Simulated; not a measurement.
The cost of calculations on BGeH4OF

BGeH4OF (SMILES O[B](F)[GeH3]) has 8 atoms, and is taken here as neutral and with spin multiplicity 1. A run at the CCSD(T)/def2-TZVPP level (197 basis functions) finished in 2.7 min, on 2 threads of an Arm Neoverse V1.

Neighbour distances include: B–Ge 2.08 Å, B–F 1.33 Å, B–O 1.35 Å, Ge–H 1.54 Å. Single points, computed with an electronic-structure code. Each run used 2 threads of an Arm Neoverse V1.

Method     Basis                       Energy (hartree)  Correlation energy (hartree)  HOMO–LUMO gap (eV)  Dipole (D)  Wall time  Notes
BLYP-D4    def2-TZVPP (197 functions)  −2279.54507       –                             5.76                –           2.9 s
revPBE-D4  def2-TZVPP (197 functions)  −2279.29963       –                             5.77                –           2.9 s
B97M-V     def2-TZVPP (197 functions)  −2279.08300       –                             6.34                –           13 s
r²SCAN-D4  def2-TZVPP (197 functions)  −2279.41378       –                             6.30                1.94        7.0 s      also forces
BHLYP-D4   def2-TZVPP (197 functions)  −2279.41793       –                             10.19               –           4.0 s
HSE06-D4   def2-TZVPP (197 functions)  −2279.03589       –                             7.19                –           4.4 s
PBE0-D4    def2-TZVPP (197 functions)  −2279.04507       –                             7.97                –           4.0 s
B2PLYP     def2-TZVPP (197 functions)  −2279.02084       –                             –                   –           7.5 s      12 frozen orbitals
MP2        def2-QZVPP (380 functions)  −2278.09157       −1.16279                      –                   –           28 s       12 frozen orbitals
RPA@PBE    def2-TZVPP (197 functions)  −2278.14481       −1.33107                      –                   –           7.0 s      12 frozen orbitals
CCSD(T)    def2-TZVPP (197 functions)  −2277.77513       −0.89773                      –                   –           2.7 min    12 frozen orbitals

At the same numerical settings on the same kind of machine, B2PLYP/def2-TZVPP took about 2.6 times as long as BLYP-D4/def2-TZVPP, RPA@PBE/def2-TZVPP about 2.5 times and CCSD(T)/def2-TZVPP about 56 times. No ratio to BLYP-D4/def2-TZVPP is drawn for r²SCAN-D4/def2-TZVPP or MP2/def2-QZVPP, since the runs differ in settings.

The CCSD(T)/def2-TZVPP run was launched with:
    dft run in.yaml --threads 2 --pin off --events-out ev --progress --plain --max-ram 4352MiB

Each time is the wall time of a single run on a host shared with other jobs, which makes it rough. The program was a development build of December 2026, and later builds may differ in speed. Unless noted, its times include a search for a lower state from other starts. Results belong to these settings; their convergence is not shown here.
